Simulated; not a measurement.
# The cost of calculations on Li3Ag

The system is a crystal of composition Li3Ag. A relaxation of cell and atoms at the r²SCAN level (4 atoms, 16×16×16 k mesh) finished in 11 min, on 1 thread of an Arm Neoverse N1.

Starting cell: 4 atoms, space group I4/mmm, edges of 4.728 Å, angles of 127°, 127° and 78.2°, 16.32 Å³ per atom. Relaxations of cell and atoms, computed with an electronic-structure code. Settings: no spin polarisation.

| Method | Basis | k mesh | Relaxed volume (Å³/atom) | Gap (eV) | Wall time | Hardware | Notes |
| --- | --- | --- | --- | --- | --- | --- | --- |
| PBE | PAW, 420 eV | 16×16×16 | 16.82 | none | 3.4 min | 1 thread, Arm Neoverse V1 |  |
| PBEsol | PAW, 420 eV | 12×12×12 | 16.18 | none | 30 s | 2 threads, Intel Xeon 6975P-C (Granite Rapids) | also fields on a grid |
| r²SCAN | PAW, 500 eV | 16×16×16 | 16.68 | none | 11 min | 1 thread, Arm Neoverse N1 |  |

No ratio to PBE is drawn for r²SCAN, since the runs differ in hardware and settings.

The r²SCAN run was launched with `dft run input.yaml --threads 1 --pin off --max-ram 2560MiB --backend cpu --events-out ev --progress --plain --runs-dir out`.

Each time is the wall time of a single run on a shared host, where other jobs can slow it. The times of the program are those of a development build of December 2026. The results hold for the settings shown, and need not be converged.
